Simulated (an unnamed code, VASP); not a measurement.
Timings for Mg2Cd10Te12: HSE06 and more

The system is an interface cell of composition Mg2Cd10Te12. A run at the HSE06 level (24 atoms, 4×4×1 k mesh) finished in 61 s in the unnamed code, on one NVIDIA GB300 GPU and 8 threads of an Arm Neoverse V2.

Cell: 24 atoms, edges of 4.553, 4.553 and 39.199 Å, angles of 90°. Single points with forces, populations and analysis of states, run with the unnamed code. Settings: a 4×4×1 k mesh; no spin polarisation. Hardware for each run: one NVIDIA GB300 GPU and 8 threads of an Arm Neoverse V2.

Method  Basis        Gap (eV)  Largest force (eV/Å)  Wall time
r²SCAN  PAW, 500 eV  1.42      0.139                 6.2 s
HSE06   PAW, 420 eV  1.78      0.140                 61 s

No ratio is drawn from the two times, since the runs differ in settings.

The cell is the same as above. Single points with forces and stress, run with VASP 6.6.1. Settings: no spin polarisation.

Method  Basis                     k mesh  Gap (eV)  Largest force (eV/Å)  Hardware                      Notes
PBEsol  PAW (Cd, Mg, Te), 520 eV  6×6×1   0.81      0.021                 1 MPI rank, Intel Xeon        also fields on a grid
r²SCAN  PAW (Cd, Mg, Te), 580 eV  4×4×1   1.41      0.167                 1 MPI rank, AMD EPYC (Zen 5)

The HSE06 run was launched with:
    dft run in.yaml --threads 8 --pin off --max-ram 118750MiB --runs-dir r --events-out ev --progress --plain --backend cuda --devices 0,

Each time is the wall time of a single run on a host shared with other jobs, which makes it rough. Other jobs may have used the GPU too. The times of the unnamed code are those of a development build of December 2026. Gaps lie between the cell's highest filled and lowest empty level on the k mesh. The results hold for the settings shown, and need not be converged.
